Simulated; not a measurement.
# How long does HSE06 take for CuB27As27?

The system is a supercell of composition CuB27As27 with a charge of +1 per cell. A run at the HSE06 level (55 atoms, 1×1×1 shifted k mesh) finished in 26 s, on one NVIDIA H100 GPU and 2 threads of an AMD EPYC 7R13 (Zen 3). Every run below took under a minute.

Cell: 55 atoms, edges of 10.202 Å, angles of 60°, 13.65 Å³ per atom. Single points with forces, run with an electronic-structure code. Settings: no spin polarisation. Hardware for each run: one NVIDIA H100 GPU and 2 threads of an AMD EPYC 7R13 (Zen 3).

| Method | Basis | k mesh | Gap (eV) | Largest force (eV/Å) | Wall time |
| --- | --- | --- | --- | --- | --- |
| PBE | PAW (an earlier set), 420 eV | 2×2×2 shifted | 1.39 | 0.152 | 8.8 s |
| r²SCAN | PAW (an earlier set), 500 eV | 1×1×1 shifted | 1.60 | 0.271 | 5.8 s |
| HSE06 | PAW (an earlier set), 420 eV | 1×1×1 shifted | – | 0.239 | 26 s |

No ratio to PBE is drawn for r²SCAN or HSE06, since the runs differ in settings. At one k point in this cell, the results of HSE06 may be off.

Each time is the wall time of a single run on a shared host, where other jobs can slow it. Other jobs may have used the GPU too. The times of the program are those of a development build of December 2026. Gaps lie between the cell's highest filled and lowest empty level on the k mesh. The 1×1×1 mesh is coarse, and a denser one would cost more. Results belong to these settings; their convergence is not shown here.
